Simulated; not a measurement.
# Timings for SiH2TeF: PBE, CCSD(T) and more

SiH2TeF has 5 atoms, and is taken here with a charge of +1 and with spin multiplicity 1. A run at the CCSD(T)/def2-TZVPP level (151 basis functions) took 35 s, on 2 threads of an Arm Neoverse V1.

Neighbour distances: Si–Te 2.22 Å, Si–F 2.00 Å, Si–H 1.47 Å, F–H 0.94 Å. Single points, run with an electronic-structure code. Settings: def2-TZVPP (151 functions); core potential. Each one ran with 2 threads of an Arm Neoverse V1.
- PBE-D4: 1.4 s; energy −658.08036 hartree
- r²SCAN-D4: 3.0 s; energy −658.35889 hartree
- B3LYP-D4: 2.1 s; energy −658.43718 hartree
- PBE0-D4: 2.1 s; energy −658.11696 hartree, HOMO–LUMO gap 4.43 eV
- ωB97M-V: 8.5 s; energy −658.24296 hartree
- CCSD(T) (10 frozen orbitals): 35 s; energy −657.14770 hartree, correlation energy −0.83955 hartree

On like hardware and at like settings, r²SCAN-D4 took about 2.1 times as long as PBE-D4, ωB97M-V about 5.9 times and CCSD(T) about 24 times.

The CCSD(T) run was launched with `dft run in.yaml --threads 2 --pin off --events-out ev --progress --plain --max-ram 4352MiB`.

Times are wall-clock times, each measured once on a shared host, where other jobs can slow it. The program was a development build of December 2026, and later builds may differ in speed. Unless noted, its times include a search for a lower state from other starts. Results belong to these settings; their convergence is not shown here.
